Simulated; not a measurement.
# What PBE and r²SCAN cost for Sr2Pt2Cd

The system is a crystal of composition Sr2Pt2Cd. A run at the r²SCAN level (10 atoms, 4×4×8 k mesh) finished in 27 s, on 1 thread of an AMD EPYC 9R45 (Zen 5). Every run below took under five minutes.

Cell: 10 atoms, space group P4/mbm, edges of 7.765, 7.765 and 4.288 Å, angles of 90°, 25.85 Å³ per atom. Single points with forces and stress, computed with an electronic-structure code. Settings: a 4×4×8 k mesh; no spin polarisation. Hardware for each run: 1 thread of an AMD EPYC 9R45 (Zen 5).
- PBE (plane waves to 420 eV with PAW; also bands on a path, DOS, Bader charges, populations and fields on a grid): 1.7 min; no gap, pressure 0.0 GPa, largest force 0.002 eV/Å
- r²SCAN (plane waves to 500 eV with PAW): 27 s; no gap, pressure −1.4 GPa, largest force 0.021 eV/Å

No ratio is drawn from the two times, since the runs differ in settings.

The r²SCAN run was launched with `dft run input.yaml --threads 1 --pin off --max-ram 2560MiB --backend cpu --events-out ev --progress --plain --runs-dir out`.

Times are wall-clock times, each measured once on a shared host, where other jobs can slow it. The times of the program are those of a development build of December 2026. Results belong to these settings; their convergence is not shown here.
